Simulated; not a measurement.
# CH3ClF2Sn: results and run times by method

CH3ClF2Sn (SMILES F[CH](F)[SnH2][Cl]) has 8 atoms, and is taken here as neutral and with spin multiplicity 1. A run at the r²SCAN-D4/def2-SVP level (101 basis functions) finished in 0.91 s, on 2 threads of an Intel Xeon 6975P-C (Granite Rapids). Every run below took under ten seconds.

Neighbour distances include: Sn–Cl 2.30 Å, Sn–C 2.27 Å, C–F 1.35 Å, Sn–H 1.71 Å. Single points, run with an electronic-structure code. Each one ran with 2 threads of an Intel Xeon 6975P-C (Granite Rapids).
- r²SCAN-D4 (def2-SVP, 101 functions; no search from other starts; core potential): 0.91 s; energy −913.70845 hartree, HOMO–LUMO gap 5.64 eV
- HF (STO-3G, 54 functions): 0.34 s; energy −6653.17716 hartree

No ratio is drawn from the two times, since the runs differ in settings.

The r²SCAN-D4/def2-SVP run was launched with `dft run input.yaml --threads 2 --pin off --max-ram 4350MiB --events-out events.jsonl --progress --plain --runs-dir runs`.

Times are wall-clock times, each measured once on a shared host, where other jobs can slow it. The program was a development build of December 2026, and later builds may differ in speed. Unless noted, its times include a search for a lower state from other starts. Results belong to these settings; their convergence is not shown here.
